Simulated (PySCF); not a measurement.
How long does PBE0 take for C3H10Al?

C3H10Al (SMILES CC[CH2][AlH3-]) has 14 atoms, and is taken here with a charge of −1 and with spin multiplicity 1. An NMR calculation at the PBE0/pcSseg-1 level (125 basis functions) took 9.6 s in PySCF, on 1 thread of an Arm Neoverse V1. Every run below took under a minute.

Neighbour distances: Al–C 2.07 Å, C–C 1.52 to 1.53 Å, Al–H 1.62 to 1.63 Å, C–H 1.09 to 1.11 Å. NMR calculations, run with PySCF 2.14.0 (with in-house routines). Settings: density fitting. Hardware for each run: 1 thread of an Arm Neoverse V1.

Method  Basis                         Mean C shielding (ppm)  Mean H shielding (ppm)  HOMO–LUMO gap (eV)  Wall time  Notes
HSE06   ANO-RCC-VDZP (110 functions)  167.0                   30.01                   5.18                49 s
PBE0    pcSseg-1 (125 functions)      165.1                   29.96                   7.36                9.6 s      also field gradients
X3LYP   pcSseg-1 (125 functions)      160.7                   30.13                   7.41                8.8 s      continuum solvent, acetonitrile

No ratio to HSE06/ANO-RCC-VDZP is drawn for PBE0/pcSseg-1 or X3LYP/pcSseg-1, since the runs differ in settings.

Each time is the wall time of a single run on a host shared with other jobs, which makes it rough. Results belong to these settings; their convergence is not shown here.
